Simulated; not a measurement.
# SiC: results and run times by method

The system is a periodic cell of composition SiC. A run at the HSE06 level (128 atoms, 1×1×1 k mesh) finished in 3.1 min, on 8 threads of an Intel Xeon Platinum 8259CL (Cascade Lake). Every run below took under five minutes.

Cell: 128 atoms, space group P6_3mc, edges of 12.316, 12.316 and 10.080 Å, angles of 90°, 90° and 120°, 10.34 Å³ per atom. Single points with forces and field gradients, computed with an electronic-structure code. Settings: plane waves to 420 eV with PAW; a 1×1×1 k mesh; no spin polarisation. Each one ran with 8 threads of an Intel Xeon Platinum 8259CL (Cascade Lake).
- PBE: 7.3 s; gap 2.21 eV, largest force 0.005 eV/Å
- HSE06: 3.1 min; gap 3.15 eV, largest force 0.022 eV/Å

At the same numerical settings on the same kind of machine, HSE06 took about 26 times as long as PBE. From PBE to HSE06 the gap goes from 2.21 to 3.15 eV.

The HSE06 run was launched with `dft run input.yaml --threads 8 --pin off --max-ram 24576MiB --backend cpu --events-out ev --progress --plain --runs-dir out`.

Times are wall-clock times, each measured once on a shared host, where other jobs can slow it. The times of the program are those of a development build of December 2026. Gaps are read on the k mesh, which can miss the band edges. Results belong to these settings; their convergence is not shown here.
